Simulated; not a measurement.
# How long does CCSD(T) take for C3H11BN2?

C3H11BN2 (SMILES CC(C)B(N)N) has 17 atoms, and is taken here as neutral and with spin multiplicity 1. A run at the CCSD(T)/def2-SVP level (139 basis functions) finished in 21 s, on 4 threads of an Arm Neoverse V2. Every run below took under a minute.

Neighbour distances include: C–C 1.52 to 1.53 Å, B–N 1.41 to 1.42 Å, B–C 1.59 Å, N–H 1.00 Å. Single points, computed with an electronic-structure code. Each run used 4 threads of an Arm Neoverse V2.

| Method | Basis | Energy (hartree) | Correlation energy (hartree) | HOMO–LUMO gap (eV) | Dipole (D) | Wall time | Notes |
| --- | --- | --- | --- | --- | --- | --- | --- |
| LDA | def2-TZVPP (340 functions) | −253.16780 | – | 5.49 | – | 2.1 s |  |
| revPBE-D4 | def2-TZVPP (340 functions) | −255.44992 | – | 5.46 | – | 3.1 s |  |
| B97M-V | def2-TZVPP (340 functions) | −255.49365 | – | 5.97 | – | 14 s |  |
| r²SCAN-D4 | def2-TZVPP (340 functions) | −255.34386 | – | 6.47 | 1.24 | 7.0 s | also forces |
| HSE06-D4 | def2-TZVPP (340 functions) | −255.17804 | – | 6.86 | – | 5.0 s |  |
| PBE0-D4 | def2-TZVPP (340 functions) | −255.19430 | – | 7.63 | – | 4.5 s |  |
| r²SCAN0-D4 | def2-TZVPP (340 functions) | −255.32277 | – | 8.32 | – | 7.5 s |  |
| B2PLYP | def2-TZVPP (340 functions) | −255.26608 | – | – | – | 9.5 s | 6 frozen orbitals |
| MP2 | def2-TZVPP (340 functions) | −254.85336 | −1.06131 | – | – | 6.5 s | 6 frozen orbitals |
| RPA@PBE | def2-TZVPP (340 functions) | −255.48962 | −1.75282 | – | – | 13 s | 6 frozen orbitals |
| CCSD(T) | def2-SVP (139 functions) | −254.46408 | −0.95734 | – | – | 21 s | 6 frozen orbitals |

At the same numerical settings on the same kind of machine, B2PLYP/def2-TZVPP took about 4.6 times as long as LDA/def2-TZVPP, MP2/def2-TZVPP about 3.2 times and RPA@PBE/def2-TZVPP about 6.1 times. No ratio to LDA/def2-TZVPP is drawn for r²SCAN-D4/def2-TZVPP or CCSD(T)/def2-SVP, since the runs differ in settings.

The CCSD(T)/def2-SVP run was launched with `dft run in.yaml --threads 4 --pin off --events-out ev --progress --plain --max-ram 11315MiB`.

Times are wall-clock times, each measured once on a shared host, where other jobs can slow it. The program was a development build of December 2026, and later builds may differ in speed. Unless noted, its times include a search for a lower state from other starts. Results belong to these settings; their convergence is not shown here.
